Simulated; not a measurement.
# The cost of calculations on C2FNaSe

C2FNaSe has 5 atoms, and is taken here as neutral and with spin multiplicity 1. A run at the CCSD(T)/def2-SVP level (89 basis functions) finished in 9.9 s, on 1 thread of an Arm Neoverse V2.

Neighbour distances include: Na–Se 2.71 Å, C–Se 1.82 Å, Na–C 2.46 to 2.77 Å, C–F 1.30 Å. Single points, computed with an electronic-structure code. Each one ran with 1 thread of an Arm Neoverse V2.
- PBE0 (def2-TZVPD, 206 functions; also forces): 14 s; energy −2739.34736 hartree, HOMO–LUMO gap 3.49 eV, dipole 7.74 D
- MP2 (def2-TZVPP, 173 functions; 13 frozen orbitals): 6.9 s; energy −2737.87048 hartree, correlation energy −0.98870 hartree
- CCSD(T) (def2-SVP, 89 functions; 13 frozen orbitals): 9.9 s; energy −2737.01533 hartree, correlation energy −0.70345 hartree

No ratio to PBE0/def2-TZVPD is drawn for MP2/def2-TZVPP or CCSD(T)/def2-SVP, since the runs differ in settings.

The CCSD(T)/def2-SVP run was launched with `dft run input.yaml --threads 1 --pin off --max-ram 2610MiB --events-out events.jsonl --progress --plain --runs-dir runs`.

Each time is the wall time of a single run on a host shared with other jobs, which makes it rough. The program was a development build of December 2026, and later builds may differ in speed. Unless noted, its times include a search for a lower state from other starts. Results belong to these settings; their convergence is not shown here.
